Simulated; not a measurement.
# SnH2SO: results and run times by method

SnH2SO (SMILES [OH][Sn]#[SH]) has 5 atoms, and is taken here as neutral and with spin multiplicity 3, which need not be its ground state. A run at the PBE0/def2-TZVPD level (160 basis functions) finished in 18 s, on 1 thread of an Arm Neoverse V1. Every run below took under a minute.

Neighbour distances: Sn–S 2.50 Å, Sn–O 2.01 Å, S–H 1.35 Å, O–H 0.97 Å. Single point, run with an electronic-structure code. Settings: def2-TZVPD (160 functions); unrestricted; core potential. PBE0 took 18 s on 1 thread of an Arm Neoverse V1. Result: energy −688.71022 hartree.

Another geometry was used too. Neighbour distances: Sn–S 2.45 Å, Sn–O 1.98 Å, S–H 1.34 Å, O–H 0.96 Å. Single point with forces, run with an electronic-structure code. Settings: def2-SVP (68 functions); restricted open-shell; core potential. wPBEh took 2.7 s on 4 threads of an Arm Neoverse V1. Result: energy −688.47882 hartree, dipole 0.47 D.

The PBE0/def2-TZVPD run was launched with `dft run input.yaml --threads 1 --pin off --max-ram 2610MiB --events-out events.jsonl --progress --plain --runs-dir runs`.

Each time is the wall time of a single run on a shared host, where other jobs can slow it. The times of the program are those of a development build of December 2026. Unless noted, its times include a search for a lower state from other starts. Results belong to these settings; their convergence is not shown here.
